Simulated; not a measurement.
# BGe2SiH9: results and run times by method

BGe2SiH9 (SMILES B[SiH2][GeH2][GeH3]) has 13 atoms, and is taken here as neutral and with spin multiplicity 1. A run at the CCSD(T)/def2-SVP level (141 basis functions) finished in 90 s, on 2 threads of an AMD EPYC (Zen 3). Every run below took under five minutes.

Neighbour distances include: Ge–Ge 2.44 Å, Ge–Si 2.43 Å, B–Si 1.98 Å, Ge–H 1.55 to 1.56 Å. Single points, run with an electronic-structure code. Each one ran with 2 threads of an AMD EPYC (Zen 3).

| Method | Basis | Energy (hartree) | Correlation energy (hartree) | Wall time | Notes |
| --- | --- | --- | --- | --- | --- |
| MP2 | def2-TZVPP (295 functions) | −4470.33136 | −0.75662 | 32 s | 24 frozen orbitals |
| CCSD(T) | def2-SVP (141 functions) | −4469.65009 | −0.73439 | 90 s | 24 frozen orbitals |

No cost ratio is given, since the runs differ in settings.

Another geometry was used too. Neighbour distances include: Ge–Ge 2.39 Å, Ge–Si 2.39 Å, B–Si 1.94 Å, Ge–H 1.50 to 1.52 Å. Single point, computed with an electronic-structure code. Settings: def2-SVP (141 functions); no search from other starts. r²SCAN-D4 took 5.7 s on 2 threads of an AMD EPYC (Zen 3). Result: energy −4473.02129 hartree, HOMO–LUMO gap 3.99 eV.

The CCSD(T)/def2-SVP run was launched with `dft run input.yaml --threads 2 --pin off --max-ram 5220MiB --events-out events.jsonl --progress --plain --runs-dir runs`.

Times are wall-clock times, each measured once on a shared host, where other jobs can slow it. The program was a development build of December 2026, and later builds may differ in speed. Unless noted, its times include a search for a lower state from other starts. The results hold for the settings shown, and need not be converged.
